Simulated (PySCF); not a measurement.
# Timings for C5H8NPSi: PBE0 and HSE06

C5H8NPSi (SMILES Cc1ncc([SiH3])cp1) has 16 atoms, and is taken here as neutral and with spin multiplicity 1. An NMR calculation at the HSE06/pcSseg-1 level (190 basis functions) took 62 s in PySCF, on 1 thread of an Arm Neoverse V1.

Neighbour distances include: C–P 1.73 to 1.76 Å, Si–C 1.89 Å, C–N 1.31 to 1.32 Å, C–C 1.39 to 1.50 Å. NMR calculations with field gradients, computed with PySCF 2.14.0 (with in-house routines). Settings: pcSseg-1 (190 functions); density fitting. Hardware for each run: 1 thread of an Arm Neoverse V1.
- HSE06 (also a triplet excitation): 62 s; mean C shielding 44.2 ppm, mean H shielding 26.48 ppm, HOMO–LUMO gap 4.38 eV
- PBE0: 29 s; mean C shielding 45.2 ppm, mean H shielding 26.47 ppm, HOMO–LUMO gap 5.15 eV

No cost ratio is given, since the runs differ in settings.

Each time is the wall time of a single run on a shared host, where other jobs can slow it. Results belong to these settings; their convergence is not shown here.
